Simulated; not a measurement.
# C2H2K at 2 levels of theory: results, times and hardware

C2H2K (SMILES C#[C][KH-]) has 5 atoms, and is taken here with a charge of −1 and with spin multiplicity 3, which need not be its ground state. A run at the PBE0/def2-TZVPD level (128 basis functions) needed 28 s, on 1 thread of an Arm Neoverse V2. Every run below took under a minute.

Neighbour distances: K–C 2.77 Å, C–C 1.24 Å, K–H 2.47 Å, C–H 1.08 Å. Single point, computed with an electronic-structure code. Settings: def2-TZVPD (128 functions); unrestricted. PBE0 took 28 s on 1 thread of an Arm Neoverse V2. Result: energy −676.91576 hartree.

Another geometry was used too. Neighbour distances: K–C 2.53 Å, C–C 1.22 Å, K–H 1.87 Å, C–H 1.08 Å. Single point, computed with an electronic-structure code. Settings: def2-SVPD (83 functions); unrestricted; no search from other starts. r²SCAN-D4 took 5.7 s on 1 thread of an Arm Neoverse V2. Result: energy −676.91545 hartree.

The PBE0/def2-TZVPD run was launched with `dft run input.yaml --threads 1 --pin off --max-ram 2610MiB --events-out events.jsonl --progress --plain --runs-dir runs`.

Times are wall-clock times, each measured once on a shared host, where other jobs can slow it. The times of the program are those of a development build of December 2026. Unless noted, its times include a search for a lower state from other starts. The results hold for the settings shown, and need not be converged.
